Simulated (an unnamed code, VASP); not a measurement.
# Timings for Sn25O48: HSE06 and more

The system is a supercell of composition Sn25O48 with a charge of +2 per cell. A run at the HSE06 level (73 atoms, 1×1×1 shifted k mesh) finished in 50 s in the unnamed code, on one NVIDIA H100 GPU and 4 threads of an AMD EPYC 7R13 (Zen 3).

Cell: 73 atoms, edges of 9.538, 9.538 and 9.636 Å, angles of 90°, 12.01 Å³ per atom. Single points with forces, populations and analysis of states, computed with the unnamed code. Settings: a 1×1×1 shifted k mesh; no spin polarisation; symmetry off. Hardware for each run: one NVIDIA H100 GPU and 4 threads of an AMD EPYC 7R13 (Zen 3).

| Method | Basis | Gap (eV) | Largest force (eV/Å) | Wall time |
| --- | --- | --- | --- | --- |
| r²SCAN | PAW, 500 eV | 1.38 | 0.454 | 14 s |
| HSE06 | PAW, 420 eV | 1.88 | 0.659 | 50 s |

No cost ratio is given, since the runs differ in settings.

The cell is the same as above. Single point with forces and stress, run with VASP 6.6.1. Settings: plane waves to 520 eV with PAW (O, Sn_d); a 1×1×1 shifted k mesh; no spin polarisation; symmetry off. PBEsol result: largest force 0.068 eV/Å.

The HSE06 run was launched with `dft run in.yaml --threads 4 --pin off --max-ram 61750MiB --runs-dir r --events-out ev --progress --plain --backend cuda --devices 0, --max-vram 37GiB`.

Times are wall-clock times, each measured once on a shared host, where other jobs can slow it. Other jobs may have used the GPU too. The unnamed code was a development build of December 2026, and later builds may differ in speed. Gaps lie between the cell's highest filled and lowest empty level on the k mesh. Results belong to these settings; their convergence is not shown here.
